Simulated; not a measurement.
Timings for CH10AlNSi2: PBE, CCSD(T) and more

CH10AlNSi2 (SMILES [NH2][Al]([SiH3])[CH2][SiH3]) has 15 atoms, and is taken here as neutral and with spin multiplicity 1. A run at the CCSD(T)/def2-TZVPP level (328 basis functions) took 4.9 s, on one NVIDIA H100 GPU and 2 threads of an AMD EPYC 7R13 (Zen 3). Every run below took under ten seconds.

Neighbour distances include: Al–Si 2.45 Å, Al–N 1.77 Å, Si–C 1.86 Å, Al–C 1.95 Å. Single points, run with an electronic-structure code. Hardware for each run: one NVIDIA H100 GPU and 2 threads of an AMD EPYC 7R13 (Zen 3).

Method     Basis                       Energy (hartree)  Correlation energy (hartree)  HOMO–LUMO gap (eV)  Dipole (D)  Wall time  Notes
PBE-D4     def2-TZVPP (328 functions)  −919.83131        –                             4.51                1.15        3.3 s      also forces
r²SCAN-D4  def2-TZVPP (328 functions)  −920.26189        –                             4.98                1.15        3.7 s      also forces
B3LYP-D4   def2-TZVPP (328 functions)  −920.49466        –                             6.02                1.13        2.2 s      also forces
PBE0-D4    def2-TZVPP (328 functions)  −919.92916        –                             6.39                –           3.0 s
ωB97X-V    def2-TZVPP (328 functions)  −920.23953        –                             10.54               –           2.2 s
B2PLYP     def2-TZVPP (328 functions)  −919.94966        –                             –                   –           2.3 s      17 frozen orbitals
MP2        def2-QZVPP (624 functions)  −918.84732        −0.77922                      –                   –           3.8 s      17 frozen orbitals
CCSD(T)    def2-TZVPP (328 functions)  −918.86854        −0.83039                      –                   –           4.9 s      17 frozen orbitals

No ratio to PBE-D4/def2-TZVPP is drawn for the higher levels, because of different settings or a GPU on a shared host.

The CCSD(T)/def2-TZVPP run was launched with:
    dft run in.yaml --threads 2 --pin off --events-out ev --progress --plain --max-ram 22528MiB --backend cuda --devices 0, --max-vram 18GiB

Each time is the wall time of a single run on a host shared with other jobs, which makes it rough. Other jobs may have used the GPU too. The times of the program are those of a development build of December 2026. Unless noted, its times include a search for a lower state from other starts. The results hold for the settings shown, and need not be converged.
